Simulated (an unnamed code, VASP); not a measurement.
# TlO3I: results and run times by method

The system is a crystal of composition TlO3I. A run at the HSE06 level (5 atoms, 4×4×4 k mesh) took 19 min in VASP, with 1 MPI rank on an AMD EPYC (Zen 5).

Cell: 5 atoms, space group R3m, edges of 4.464 Å, angles of 89°, 17.78 Å³ per atom. Single points with forces and stress, computed with VASP 6.6.1. Settings: plane waves to 520 eV with PAW (I, O, Tl_d); a 4×4×4 k mesh; no spin polarisation.

| Method | Gap (eV) | Pressure (GPa) | Largest force (eV/Å) | Wall time | Hardware | Notes |
| --- | --- | --- | --- | --- | --- | --- |
| PBEsol | 2.59 | 1.1 | 0.649 | 68 s | 1 MPI rank, Intel Xeon Platinum 8259CL (Cascade Lake) |  |
| r²SCAN | 2.94 | 0.8 | 0.114 | 3.4 min | 1 MPI rank, Intel Xeon Platinum 8259CL (Cascade Lake) |  |
| HF | 10.44 | −2.2 | 3.529 | 20 min | 4 MPI ranks, AMD EPYC 7R43 (Zen 3) | PRECFOCK = Fast |
| HSE06 | 3.65 | 0.1 | 0.763 | 19 min | 1 MPI rank, AMD EPYC (Zen 5) | PRECFOCK = Fast; also fields on a grid |
| PBE0 | 4.38 | −0.1 | 0.761 | 20 min | 4 MPI ranks, Intel Xeon Platinum 8488C (Sapphire Rapids) |  |

No ratio to PBEsol is drawn for r²SCAN, HSE06 or PBE0, since the runs differ in hardware or settings. From PBEsol to HSE06 the gap goes from 2.59 to 3.65 eV. The times of r²SCAN, HF, HSE06 and PBE0 include a first step with PBE, which took 47 s, 23 s, 22 s and 12 s. A busy host probably lengthened the runs of HF and PBE0.

Starting cell: 5 atoms, space group R3m, edges of 4.504 Å, angles of 88.8°, 18.26 Å³ per atom. Relaxations of cell and atoms, computed with the unnamed code. Settings: a 6×6×6 k mesh; no spin polarisation.

| Method | Basis | Relaxed volume (Å³/atom) | Gap (eV) | Notes |
| --- | --- | --- | --- | --- |
| PBEsol-D4 | PAW, 420 eV | 17.64 | 2.47 | also fields on a grid |
| r²SCAN | PAW, 500 eV | 18.55 | 3.09 |  |

Each step of the HSE06 run was launched with `mpirun -np 1 vasp_std > vasp.out`.

Times are wall-clock times, each measured once on a host shared with other jobs, which makes it rough. The unnamed code was a development build of December 2026. Gaps are read on the k mesh, which can miss the band edges. Results belong to these settings; their convergence is not shown here.
